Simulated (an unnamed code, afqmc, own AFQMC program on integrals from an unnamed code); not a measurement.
# How long does CCSD(T) take for CH7N2NbO2?

CH7N2NbO2 has 13 atoms, and is taken here as neutral and with spin multiplicity 1. A run at the CCSD(T)/def2-TZVPP level (309 basis functions) took 12 s in the unnamed code, on one NVIDIA H100 GPU and 1 thread of an AMD EPYC 7R13 (Zen 3).

Neighbour distances include: Nb–O 1.89 to 1.91 Å, Nb–N 1.75 to 1.98 Å, C–O 1.39 Å, O–H 0.96 Å. Single points, run with the unnamed code. Settings: core potential. Each run used one NVIDIA H100 GPU and 1 thread of an AMD EPYC 7R13 (Zen 3).

| Method | Basis | Energy (hartree) | Correlation energy (hartree) | Wall time | Notes |
| --- | --- | --- | --- | --- | --- |
| PBE | def2-TZVP (237 functions) | −359.23536 | – | 2.8 s | unrestricted |
| r²SCAN | def2-TZVP (237 functions) | −359.42615 | – | 4.3 s | unrestricted |
| HF | def2-SVP (136 functions) | −356.82809 | – | 3.2 s | unrestricted |
| B3LYP | def2-TZVP (237 functions) | −359.57439 | – | 2.4 s | unrestricted |
| PBE0 | def2-TZVP (237 functions) | −359.19193 | – | 3.2 s | unrestricted |
| ωB97M-V | def2-TZVP (237 functions) | −359.33776 | – | 4.2 s | unrestricted |
| B2PLYP | def2-TZVP (237 functions) | −359.15593 | – | 2.6 s | 9 frozen orbitals; unrestricted |
| MP2 | def2-QZVPP (576 functions) | −358.61457 | −1.38289 | 7.5 s | 9 frozen orbitals |
| CCSD(T) | def2-TZVPP (309 functions) | −358.56767 | −1.35490 | 12 s | 9 frozen orbitals |

No ratio to PBE/def2-TZVP is drawn for the higher levels, because of different settings or searches for a lower state.

The geometry is the same as above. Single point, computed with afqmc (an in-house AFQMC program). Settings: def2-SVP (136 functions); 38 correlated electrons; integrals made beforehand. AFQMC/HF (phaseless, with the HF trial state; statistical error 3.09 millihartree) result: energy −357.94466 hartree.

The CCSD(T)/def2-TZVPP run was launched with `dft run in.yaml --threads 1 --pin off --events-out ev --progress --plain --max-ram 16896MiB --backend cuda --devices 0, --max-vram 18GiB`.

Each time is the wall time of a single run on a shared host, where other jobs can slow it. Other jobs may have used the GPU too. The times of the unnamed code are those of a development build of December 2026. Unless noted, its times include a search for a lower state from other starts. Results belong to these settings; their convergence is not shown here.
